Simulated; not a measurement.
# B2SiHCl: results and run times by method

B2SiHCl (SMILES [BH]B=[Si+]Cl) has 5 atoms, and is taken here with a charge of +1 and with spin multiplicity 2. A run at the r²SCAN-D4/def2-SVP level (69 basis functions) finished in 9.6 s, on 1 thread of an Intel Xeon 6975P-C (Granite Rapids). Every run below took under ten seconds.

Neighbour distances: Si–Cl 1.93 Å, B–Si 1.82 Å, B–B 1.49 Å, B–H 1.15 Å. Single points, run with an electronic-structure code. Settings: unrestricted. Hardware for each run: 1 thread of an Intel Xeon 6975P-C (Granite Rapids).

| Method | Basis | Energy (hartree) | Wall time | Notes |
| --- | --- | --- | --- | --- |
| r²SCAN-D4 | def2-SVP (69 functions) | −799.19235 | 9.6 s | no search from other starts |
| HF | STO-3G (29 functions) | −789.14022 | 0.68 s |  |

No ratio is drawn from the two times, since the runs differ in settings. ⟨S²⟩ of the unrestricted determinant reaches 1.51, against 0.75 for a pure spin state.

The r²SCAN-D4/def2-SVP run was launched with `dft run input.yaml --threads 1 --pin off --max-ram 2610MiB --events-out events.jsonl --progress --plain --runs-dir runs`.

Times are wall-clock times, each measured once on a host shared with other jobs, which makes it rough. The program was a development build of December 2026, and later builds may differ in speed. Unless noted, its times include a search for a lower state from other starts. The results hold for the settings shown, and need not be converged.
